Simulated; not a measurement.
Cr3P3: results and run times by method

Cr3P3 has 6 atoms, and is taken here as neutral and with spin multiplicity 6, which need not be its ground state. A run at the MP2/def2-TZVP level (246 basis functions) needed 38 s, on 4 threads of an Arm Neoverse V2, building on an earlier run.

Neighbour distances: Cr–Cr 2.56 to 2.75 Å, Cr–P 2.29 to 2.48 Å, P–P 2.18 Å. Single points, computed with an electronic-structure code. Settings: def2-TZVP (246 functions); unrestricted; no search from other starts; started from an earlier run. Hardware for each run: 4 threads of an Arm Neoverse V2.

Method      Energy (hartree)  Correlation energy (hartree)  Wall time  Notes
PBE-D4      −4156.48457       –                             12 s
B97M-V      −4156.57978       –                             41 s
r²SCAN-D4   −4157.46049       –                             28 s
PBE0-D4     −4156.55708       –                             21 s
r²SCAN0-D4  −4157.31723       –                             41 s
B2PLYP      −4156.57160       –                             40 s       30 frozen orbitals
MP2         −4153.73035       −1.55929                      38 s       30 frozen orbitals

No ratio to PBE-D4 is drawn for the higher levels, because of a start from an earlier run. ⟨S²⟩ of the unrestricted determinant reaches 13.44, against 8.75 for a pure spin state.

The MP2 run was launched with:
    dft run in.yaml --threads 4 --pin off --events-out ev --progress --plain --max-ram 8704MiB

Each time is the wall time of a single run on a shared host, where other jobs can slow it. The program was a development build of December 2026, and later builds may differ in speed. The results hold for the settings shown, and need not be converged.
